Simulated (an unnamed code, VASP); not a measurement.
# Ca5 at 2 levels of theory: results, times and hardware

The system is a slab of composition Ca5. A relaxation of the atoms at the r²SCAN level (5 atoms, 9×9×1 k mesh) needed 2.4 min in the unnamed code, on 1 thread of an Arm Neoverse V1.

Starting cell: 5 atoms, edges of 3.938, 3.938 and 27.861 Å, angles of 90°, 90° and 120°. Relaxation of the atoms, run with the unnamed code. Further output: fields on a grid. Settings: plane waves to 500 eV with PAW; a 9×9×1 k mesh; no spin polarisation. r²SCAN took 2.4 min on 1 thread of an Arm Neoverse V1. Result: no gap.

Another structure of this composition, at the start: 5 atoms, edges of 3.907, 3.907 and 27.759 Å, angles of 90°, 90° and 120°. Relaxation of the atoms, computed with VASP 6.6.1. Settings: plane waves to 520 eV with PAW (Ca_sv); a 9×9×1 k mesh; no spin polarisation; PBE. Result: no gap.

The r²SCAN run was launched with `dft run input.yaml --threads 1 --pin off --max-ram 2560MiB --backend cpu --events-out ev --progress --plain --runs-dir out`.

Times are wall-clock times, each measured once on a host shared with other jobs, which makes it rough. The times of the unnamed code are those of a development build of December 2026. Results belong to these settings; their convergence is not shown here.
